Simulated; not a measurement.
# What PBEsol and HSE06 cost for Sn7GeO16

The system is a periodic cell of composition Sn7GeO16. A run at the HSE06 level (72 atoms, 1×1×1 k mesh) took 39 s, on one NVIDIA H100 GPU and 2 threads of an AMD EPYC 7R13 (Zen 3).

Cell: 72 atoms, space group P2, edges of 9.445, 9.461 and 9.519 Å, angles of 90°, 11.81 Å³ per atom. Single point with forces, populations and analysis of states, computed with an electronic-structure code. Settings: plane waves to 420 eV with PAW; a 1×1×1 k mesh; no spin polarisation. HSE06 took 39 s on one NVIDIA H100 GPU and 2 threads of an AMD EPYC 7R13 (Zen 3). Result: gap 2.76 eV, largest force 0.106 eV/Å.

Starting cell: 72 atoms, space group P1, edges of 9.456, 9.456 and 9.518 Å, angles of 90°, 11.82 Å³ per atom. Relaxation of the atoms and part of the cell, computed with an electronic-structure code. Further output: populations. Settings: plane waves to 420 eV with PAW; a 1×1×1 shifted k mesh; no spin polarisation; symmetry off. PBEsol took 12 s on one NVIDIA H100 GPU and 2 threads of an AMD EPYC 7R13 (Zen 3). Result: relaxed volume 11.81 Å³/atom, gap 2.19 eV.

The HSE06 run was launched with `dft run in.yaml --threads 2 --pin off --max-ram 20900MiB --runs-dir r --events-out ev --progress --plain --backend cuda --devices 0, --max-vram 18GiB`.

Times are wall-clock times, each measured once on a shared host, where other jobs can slow it. Other jobs may have used the GPU too. The times of the program are those of a development build of December 2026. Gaps are read on the k mesh, which can miss the band edges. The results hold for the settings shown, and need not be converged.
